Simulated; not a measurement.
# What HF and r²SCAN cost for GeSiH3OCl3

GeSiH3OCl3 (SMILES O[SiH](Cl)[GeH]([Cl])[Cl]) has 9 atoms, and is taken here as neutral and with spin multiplicity 1. A run at the r²SCAN-D4/def2-SVP level (133 basis functions) finished in 3.6 s, on 2 threads of an Arm Neoverse V2.

Neighbour distances include: Ge–Cl 2.13 to 2.14 Å, Ge–Si 2.39 Å, Si–Cl 2.01 Å, Si–O 1.61 Å. Single points, run with an electronic-structure code. Each run used 2 threads of an Arm Neoverse V2.

| Method | Basis | Energy (hartree) | HOMO–LUMO gap (eV) | Wall time | Notes |
| --- | --- | --- | --- | --- | --- |
| r²SCAN-D4 | def2-SVP (133 functions) | −3823.31455 | 5.52 | 3.6 s | no search from other starts |
| HF | STO-3G (62 functions) | −3776.89347 | – | 0.38 s |  |

No cost ratio is given, since the runs differ in settings.

The r²SCAN-D4/def2-SVP run was launched with `dft run input.yaml --threads 2 --pin off --max-ram 6090MiB --events-out events.jsonl --progress --plain --runs-dir runs`.

Each time is the wall time of a single run on a shared host, where other jobs can slow it. The program was a development build of December 2026, and later builds may differ in speed. Unless noted, its times include a search for a lower state from other starts. The results hold for the settings shown, and need not be converged.
